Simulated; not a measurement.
# What PBE and PBE0 cost for CH3Cl3Zr

CH3Cl3Zr has 8 atoms, and is taken here with a charge of −1 and with spin multiplicity 2. A run at the PBE0-D4/def2-TZVPD level (242 basis functions) took 49 s, on 4 threads of an Arm Neoverse V1, building on an earlier run. Every run below took under a minute.

Neighbour distances: Zr–Cl 2.34 Å, Zr–C 2.18 Å, C–H 1.11 Å. Single points, computed with an electronic-structure code. Settings: def2-TZVPD (242 functions); unrestricted; no search from other starts; core potential; started from an earlier run. Each one ran with 4 threads of an Arm Neoverse V1.
- PBE-D4: 18 s; energy −1467.29582 hartree
- r²SCAN-D4: 42 s; energy −1467.81141 hartree
- PBE0-D4: 49 s; energy −1467.39203 hartree

No ratio to PBE-D4 is drawn for r²SCAN-D4 or PBE0-D4, because of a start from an earlier run. The highest filled level lies above zero in at least one run, where the extra charge is then held only by the finite basis.

The PBE0-D4 run was launched with `dft run in.yaml --threads 4 --pin off --events-out ev --progress --plain --max-ram 3916MiB`.

Each time is the wall time of a single run on a host shared with other jobs, which makes it rough. The times of the program are those of a development build of December 2026. Results belong to these settings; their convergence is not shown here.
